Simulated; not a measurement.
# How long does HSE06 take for Sr9Sn7O24?

The system is a supercell of composition Sr9Sn7O24 with a charge of −1 per cell. A relaxation of the atoms at the HSE06 level (40 atoms, 1×1×1 shifted k mesh) needed 92 s, on one NVIDIA GB300 GPU and 8 threads of an Arm Neoverse V2. Every run below took under five minutes.

Starting cell: 40 atoms, edges of 8.117 Å, angles of 90°, 13.37 Å³ per atom. Relaxation of the atoms, run with an electronic-structure code. Further output: populations and analysis of states. Settings: plane waves to 420 eV with PAW; a 1×1×1 shifted k mesh; spin-polarised; symmetry off. HSE06 took 92 s on one NVIDIA GB300 GPU and 8 threads of an Arm Neoverse V2. Result: gap 1.91 eV, net moment 1.00 μB.

At one k point in this cell, the results of HSE06 may be off.

Starting cell: 40 atoms, edges of 8.117 Å, angles of 90°, 13.37 Å³ per atom. Its atoms' positions may differ from those above. Relaxation of the atoms, computed with an electronic-structure code. Further output: populations. Settings: plane waves to 420 eV with PAW; a 1×1×1 shifted k mesh; spin-polarised; symmetry off. PBEsol took 13 s on one NVIDIA GB300 GPU and 8 threads of an Arm Neoverse V2. Result: gap 0.03 eV, net moment 1.00 μB.

The HSE06 run was launched with `dft run in.yaml --threads 8 --pin off --max-ram 118750MiB --runs-dir r --events-out ev --progress --plain --backend cuda --devices 0,`.

Each time is the wall time of a single run on a shared host, where other jobs can slow it. Other jobs may have used the GPU too. The program was a development build of December 2026, and later builds may differ in speed. With spin, its times can include a search for a lower state. Gaps lie between the cell's highest filled and lowest empty level on the k mesh. The 1×1×1 mesh is coarse, and a denser one would cost more. Results belong to these settings; their convergence is not shown here.
